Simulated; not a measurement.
# What PBE and CCSD(T) cost for CdI4

CdI4 has 5 atoms, and is taken here as neutral and with spin multiplicity 1. A run at the CCSD(T)/def2-SVP level (135 basis functions) took 32 s, on 4 threads of an Intel Xeon 6975P-C (Granite Rapids), building on an earlier run. Every run below took under a minute.

Neighbour distances: I–I 2.79 to 3.37 Å, Cd–I 2.62 to 3.04 Å. Single points, run with an electronic-structure code. Settings: no search from other starts; core potential; started from an earlier run. Hardware for each run: 4 threads of an Intel Xeon 6975P-C (Granite Rapids).

| Method | Basis | Energy (hartree) | Correlation energy (hartree) | HOMO–LUMO gap (eV) | Dipole (D) | Wall time | Notes |
| --- | --- | --- | --- | --- | --- | --- | --- |
| BLYP-D4 | def2-TZVP (240 functions) | −1358.50209 | – | 1.81 | – | 1.5 s |  |
| PBE-D4 | def2-TZVP (240 functions) | −1358.71170 | – | 1.84 | 1.04 | 1.9 s | also forces |
| r²SCAN-D4 | def2-TZVP (240 functions) | −1359.26903 | – | 2.11 | – | 3.1 s |  |
| PBE0-D4 | def2-TZVP (240 functions) | −1358.79925 | – | 3.58 | – | 4.2 s |  |
| r²SCANh-D4 | def2-TZVP (240 functions) | −1359.21252 | – | 2.75 | – | 4.7 s |  |
| B2PLYP | def2-TZVP (240 functions) | −1357.92509 | – | – | – | 6.5 s | 16 frozen orbitals |
| MP2 | def2-TZVP (240 functions) | −1356.13316 | −2.48325 | – | – | 4.6 s | 16 frozen orbitals |
| CCSD(T) | def2-SVP (135 functions) | −1354.44798 | −0.87631 | – | – | 32 s | 16 frozen orbitals |

No ratio to PBE-D4/def2-TZVP is drawn for the higher levels, since the runs differ in settings.

The CCSD(T)/def2-SVP run was launched with `dft run in.yaml --threads 4 --pin off --events-out ev --progress --plain --max-ram 4787MiB`.

Each time is the wall time of a single run on a host shared with other jobs, which makes it rough. The program was a development build of December 2026, and later builds may differ in speed. The results hold for the settings shown, and need not be converged.
